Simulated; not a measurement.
# What HF and r²SCAN cost for C5H8ClNO

C5H8ClNO (SMILES C=C(CCl)C(=O)NC) has 16 atoms, and is taken here as neutral and with spin multiplicity 1. A run at the r²SCAN-D4/def2-SVP level (156 basis functions) took 2.3 s, on 4 threads of an Arm Neoverse V1. Every run below took under ten seconds.

Neighbour distances include: C–Cl 1.81 Å, C–O 1.22 Å, C–N 1.35 to 1.44 Å, C–C 1.33 to 1.50 Å. Single points, run with an electronic-structure code. Each one ran with 4 threads of an Arm Neoverse V1.

| Method | Basis | Energy (hartree) | Wall time | Notes |
| --- | --- | --- | --- | --- |
| r²SCAN-D4 | def2-SVP (156 functions) | −784.92212 | 2.3 s | no search from other starts |
| HF | STO-3G (52 functions) | −773.79009 | 0.24 s |  |

No cost ratio is given, since the runs differ in settings.

The r²SCAN-D4/def2-SVP run was launched with `dft run input.yaml --threads 4 --pin off --max-ram 7830MiB --events-out events.jsonl --progress --plain --runs-dir runs`.

Times are wall-clock times, each measured once on a shared host, where other jobs can slow it. The times of the program are those of a development build of December 2026. Unless noted, its times include a search for a lower state from other starts. The results hold for the settings shown, and need not be converged.
